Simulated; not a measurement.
# Sr5S4 at 7 levels of theory: results, times and hardware

Sr5S4 has 9 atoms, and is taken here as neutral and with spin multiplicity 1. A run at the RPA@PBE/def2-TZVP level (313 basis functions) took 29 s, on 4 threads of an Arm Neoverse V2, building on an earlier run.

Neighbour distances: Sr–Sr 3.86 to 4.00 Å, Sr–S 2.78 to 2.98 Å. Single points, computed with an electronic-structure code. Settings: def2-TZVP (313 functions); no search from other starts; core potential; started from an earlier run. Each run used 4 threads of an Arm Neoverse V2.

| Method | Energy (hartree) | Correlation energy (hartree) | HOMO–LUMO gap (eV) | Dipole (D) | Wall time | Notes |
| --- | --- | --- | --- | --- | --- | --- |
| PBE-D4 | −1746.27940 | – | 1.06 | 3.87 | 11 s | also forces |
| r²SCAN-D4 | −1746.92468 | – | 1.35 | – | 26 s |  |
| LC-ωPBE | −1746.57275 | – | 4.59 | – | 15 s |  |
| PBE0-D4 | −1746.37914 | – | 1.98 | – | 22 s |  |
| r²SCANh-D4 | −1746.87820 | – | 1.68 | – | 34 s |  |
| MP2 | −1744.07657 | −1.55539 | – | – | 19 s | 20 frozen orbitals |
| RPA@PBE | −1744.82680 | −2.40794 | – | – | 29 s | 20 frozen orbitals |

No ratio to PBE-D4 is drawn for the higher levels, since the runs differ in settings.

The RPA@PBE run was launched with `dft run in.yaml --threads 4 --pin off --events-out ev --progress --plain --max-ram 4787MiB`.

Each time is the wall time of a single run on a shared host, where other jobs can slow it. The program was a development build of December 2026, and later builds may differ in speed. Results belong to these settings; their convergence is not shown here.
